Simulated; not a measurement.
What PBE and PBE0 cost for C63H35F3O

C63H35F3O has 102 atoms, and is taken here with a charge of +1 and with spin multiplicity 2. A run at the PBE0-D4/def2-TZVP level (2287 basis functions) finished in 63 s, on one NVIDIA H100 GPU and 11 threads of an AMD EPYC 7R13 (Zen 3).

Neighbour distances: C–F 1.31 to 1.35 Å, C–O 1.35 to 1.41 Å, C–C 1.23 to 1.48 Å, C–H 1.09 to 1.11 Å. Single points, computed with an electronic-structure code. Settings: unrestricted; density fitting. Each one ran with one NVIDIA H100 GPU and 11 threads of an AMD EPYC 7R13 (Zen 3).

Method   Basis                       Energy (hartree)  Wall time  Notes
BLYP     cc-pVTZ (2500 functions)    −2795.97889       1.8 min    also forces
PBE-D4   def2-TZVP (2287 functions)  −2793.71715       40 s       no search from other starts; started from an earlier run
PBE0-D4  def2-TZVP (2287 functions)  −2793.83186       63 s       no search from other starts

No ratio to PBE-D4/def2-TZVP is drawn for PBE0-D4/def2-TZVP, since the runs differ in settings.

The PBE0-D4/def2-TZVP run was launched with:
    dft run in.yaml --threads 11 --pin off --events-out ev --progress --plain --max-ram 174080MiB --backend cuda --devices 0, --max-vram 75GiB

Times are wall-clock times, each measured once on a host shared with other jobs, which makes it rough. The program was a development build of December 2026, and later builds may differ in speed. Unless noted, its times include a search for a lower state from other starts. The results hold for the settings shown, and need not be converged.
